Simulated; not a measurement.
# The cost of calculations on C15H14

C15H14 (SMILES CC1(C)c2ccccc2-c2ccccc21) has 29 atoms, and is taken here as neutral and with spin multiplicity 3, which need not be its ground state. A run at the PBE0-D4/def2-SVP level (280 basis functions) finished in 78 s, on 4 threads of an Arm Neoverse V2.

Neighbour distances: C–C 1.39 to 1.53 Å, C–H 1.09 to 1.10 Å. Single points, run with an electronic-structure code. Settings: def2-SVP (280 functions); unrestricted; no search from other starts. Each run used 4 threads of an Arm Neoverse V2.

| Method | Energy (hartree) | Wall time | Notes |
| --- | --- | --- | --- |
| PBE-D4 | −578.79669 | 17 s | started from an earlier run |
| PBE0-D4 | −578.86135 | 78 s |  |

No cost ratio is given, since the runs differ in settings.

The PBE0-D4 run was launched with `dft run in.yaml --threads 4 --pin off --events-out ev --progress --plain --max-ram 6963MiB`.

Times are wall-clock times, each measured once on a host shared with other jobs, which makes it rough. The program was a development build of December 2026, and later builds may differ in speed. Results belong to these settings; their convergence is not shown here.
